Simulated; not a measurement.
# GeH5F: results and run times by method

GeH5F (SMILES F.[GeH4]) has 7 atoms, and is taken here as neutral and with spin multiplicity 1. A run at the CCSD(T)/def2-TZVPPD level (179 basis functions) needed 50 s, on 2 threads of an Arm Neoverse V1. Every run below took under a minute.

Neighbour distances: Ge–H 1.53 to 1.55 Å, F–H 0.93 Å. No bond of normal length joins HF and GeH4, which come within 1.79 Å. Single points, computed with an electronic-structure code. Hardware for each run: 2 threads of an Arm Neoverse V1.

| Method | Basis | Energy (hartree) | Correlation energy (hartree) | HOMO–LUMO gap (eV) | Wall time | Notes |
| --- | --- | --- | --- | --- | --- | --- |
| PBE-D4 | def2-TZVPPD (179 functions) | −2179.46027 | – | – | 1.6 s |  |
| revPBE-D4 | def2-TZVPPD (179 functions) | −2179.69598 | – | – | 1.6 s |  |
| B97M-V | def2-TZVPPD (179 functions) | −2179.45903 | – | – | 7.5 s |  |
| r²SCAN-D4 | def2-TZVPPD (179 functions) | −2179.82673 | – | – | 3.3 s |  |
| HF | STO-3G (28 functions) | −2152.64180 | – | – | 0.10 s |  |
| B3LYP-D4 | def2-TZVPPD (179 functions) | −2179.94339 | – | – | 2.8 s |  |
| PBE0-D4 | def2-TZVPPD (179 functions) | −2179.51986 | – | 9.82 | 2.7 s |  |
| ωB97M-V | def2-TZVPPD (179 functions) | −2179.71760 | – | – | 7.5 s |  |
| B2PLYP | def2-TZVPPD (179 functions) | −2179.45528 | – | – | 4.1 s | 10 frozen orbitals |
| MP2 | def2-QZVPPD (326 functions) | −2178.63524 | −0.84416 | – | 12 s | 10 frozen orbitals |
| CCSD(T) | def2-TZVPPD (179 functions) | −2178.33959 | −0.59477 | – | 50 s | 10 frozen orbitals |

At the same numerical settings on the same kind of machine, ωB97M-V/def2-TZVPPD took about 4.8 times as long as PBE-D4/def2-TZVPPD, B2PLYP/def2-TZVPPD about 2.7 times and CCSD(T)/def2-TZVPPD about 32 times. No ratio to PBE-D4/def2-TZVPPD is drawn for MP2/def2-QZVPPD, since the runs differ in settings.

The CCSD(T)/def2-TZVPPD run was launched with `dft run in.yaml --threads 2 --pin off --events-out ev --progress --plain --max-ram 5222MiB`.

Each time is the wall time of a single run on a shared host, where other jobs can slow it. The times of the program are those of a development build of December 2026. Unless noted, its times include a search for a lower state from other starts. The results hold for the settings shown, and need not be converged.
